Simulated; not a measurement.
# GeH5O2: results and run times by method

GeH5O2 has 8 atoms, and is taken here as neutral and with spin multiplicity 2. A geometry optimisation at the PBE0/def2-mTZVP level (99 basis functions) needed 14 s, on 4 threads of an Arm Neoverse V2. Every run below took under a minute.

Neighbour distances at the start: Ge–O 1.78 Å, Ge–H 1.54 to 1.55 Å, O–H 0.96 Å. No bond of normal length joins GeH4O2 and H, which come within 1.86 Å. Geometry optimisation, run with an electronic-structure code. Settings: def2-mTZVP (99 functions); unrestricted. PBE0 took 14 s on 4 threads of an Arm Neoverse V2. Result: energy −2230.02451 hartree, dipole 2.39 D.

Neighbour distances at the start: Ge–O 1.81 Å, Ge–H 1.54 to 1.56 Å, O–H 0.98 Å. No bond of normal length joins GeH4O2 and H, which come within 1.86 Å. Geometry optimisation, computed with an electronic-structure code. Settings: def2-SVP (85 functions); unrestricted. BLYP-D4 took 28 s on 2 threads of an Arm Neoverse V2. Result: energy −2230.07475 hartree, dipole 2.36 D.

The PBE0/def2-mTZVP run was launched with `dft run input.yaml --threads 4 --pin off --max-ram 5120MiB --backend cpu --events-out ev --progress --plain --runs-dir out`.

Each time is the wall time of a single run on a shared host, where other jobs can slow it. The times of the program are those of a development build of December 2026. Unless noted, its times include a search for a lower state from other starts. Results belong to these settings; their convergence is not shown here.
